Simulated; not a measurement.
# Timings for C7H8O: PBE, CCSD(T) and more

C7H8O has 16 atoms, and is taken here with a charge of +1 and with spin multiplicity 2. A run at the CCSD(T)/def2-TZVPP level (360 basis functions) needed 3.7 min, on one NVIDIA H100 GPU and 2 threads of an AMD EPYC 7R13 (Zen 3). Every run below took under five minutes.

Neighbour distances: C–O 1.35 to 1.41 Å, C–C 1.38 to 1.39 Å, C–H 1.08 to 1.10 Å. Single points, computed with an electronic-structure code. Settings: unrestricted. Each one ran with one NVIDIA H100 GPU and 2 threads of an AMD EPYC 7R13 (Zen 3).

| Method | Basis | Energy (hartree) | Correlation energy (hartree) | Wall time | Notes |
| --- | --- | --- | --- | --- | --- |
| PBE-D4 | def2-TZVPP (360 functions) | −346.17907 | – | 11 s |  |
| r²SCAN-D4 | def2-TZVPP (360 functions) | −346.40924 | – | 12 s |  |
| B3LYP-D4 | def2-TZVPP (360 functions) | −346.63041 | – | 6.5 s |  |
| PBE0-D4 | def2-TZVPP (360 functions) | −346.20192 | – | 11 s |  |
| ωB97M-V | def2-TZVPP (360 functions) | −346.45607 | – | 25 s |  |
| B2PLYP | def2-TZVPP (360 functions) | −346.30426 | – | 11 s | 8 frozen orbitals |
| MP2 | def2-QZVPP (696 functions) | −345.83445 | −1.36813 | 33 s | 8 frozen orbitals |
| CCSD(T) | def2-TZVPP (360 functions) | −345.85891 | −1.40745 | 3.7 min | 8 frozen orbitals |

No ratio to PBE-D4/def2-TZVPP is drawn for the higher levels, because of different settings or searches for a lower state. ⟨S²⟩ of the unrestricted determinant reaches 1.04, against 0.75 for a pure spin state.

The CCSD(T)/def2-TZVPP run was launched with `dft run in.yaml --threads 2 --pin off --events-out ev --progress --plain --max-ram 32768MiB --backend cuda --devices 0, --max-vram 18GiB`.

Each time is the wall time of a single run on a shared host, where other jobs can slow it. Other jobs may have used the GPU too. The times of the program are those of a development build of December 2026. Unless noted, its times include a search for a lower state from other starts. Results belong to these settings; their convergence is not shown here.
